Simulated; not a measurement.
# InPBr3F3 at 3 levels of theory: results, times and hardware

InPBr3F3 has 8 atoms, and is taken here with a charge of −1 and with spin multiplicity 2. A run at the PBE0-D4/def2-SVP level (182 basis functions) needed 32 s, on 4 threads of an Intel Xeon at 2.5 GHz. Every run below took under a minute.

Neighbour distances: In–Br 2.49 Å, In–P 2.91 Å, P–F 1.58 Å. Single points, run with an electronic-structure code. Settings: def2-SVP (182 functions); unrestricted; no search from other starts; core potential. Each run used 4 threads of an Intel Xeon at 2.5 GHz.
- PBE-D4 (started from an earlier run): 11 s; energy −8550.91957 hartree
- PBE0-D4: 32 s; energy −8551.20995 hartree
- r²SCANh-D4 (started from an earlier run): 35 s; energy −8552.37251 hartree

No ratio to PBE-D4 is drawn for PBE0-D4 or r²SCANh-D4, because of different settings or a start from an earlier run. The highest filled level lies above zero in at least one run, where the extra charge is then held only by the finite basis.

The PBE0-D4 run was launched with `dft run in.yaml --threads 4 --pin off --events-out ev --progress --plain --max-ram 4787MiB`.

Each time is the wall time of a single run on a shared host, where other jobs can slow it. The program was a development build of December 2026, and later builds may differ in speed. Results belong to these settings; their convergence is not shown here.
